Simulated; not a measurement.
# C6H8BCl: results and run times by method

C6H8BCl (SMILES CC#CC=C(C)BCl) has 16 atoms, and is taken here as neutral and with spin multiplicity 1. A run at the CCSD(T)/def2-SVP level (156 basis functions) needed 46 s, on 4 threads of an Arm Neoverse V1. Every run below took under a minute.

Neighbour distances include: B–Cl 1.77 Å, C–C 1.22 to 1.51 Å, B–C 1.55 Å, C–H 1.10 Å. Single points, computed with an electronic-structure code. Hardware for each run: 4 threads of an Arm Neoverse V1.
- MP2 (def2-TZVPP, 371 functions; 12 frozen orbitals): 13 s; energy −717.37571 hartree, correlation energy −1.25033 hartree
- CCSD(T) (def2-SVP, 156 functions; 12 frozen orbitals): 46 s; energy −716.81357 hartree, correlation energy −1.12232 hartree

No ratio is drawn from the two times, since the runs differ in settings.

Another geometry was used too. Neighbour distances include: B–Cl 1.70 Å, C–C 1.21 to 1.51 Å, B–C 1.55 Å, C–H 1.09 Å. Single point, run with an electronic-structure code. Settings: def2-SVP (156 functions); no search from other starts. r²SCAN-D4 took 2.2 s on 4 threads of an Arm Neoverse V1. Result: energy −717.93981 hartree.

The CCSD(T)/def2-SVP run was launched with `dft run input.yaml --threads 4 --pin off --max-ram 7830MiB --events-out events.jsonl --progress --plain --runs-dir runs`.

Each time is the wall time of a single run on a shared host, where other jobs can slow it. The times of the program are those of a development build of December 2026. Unless noted, its times include a search for a lower state from other starts. Results belong to these settings; their convergence is not shown here.
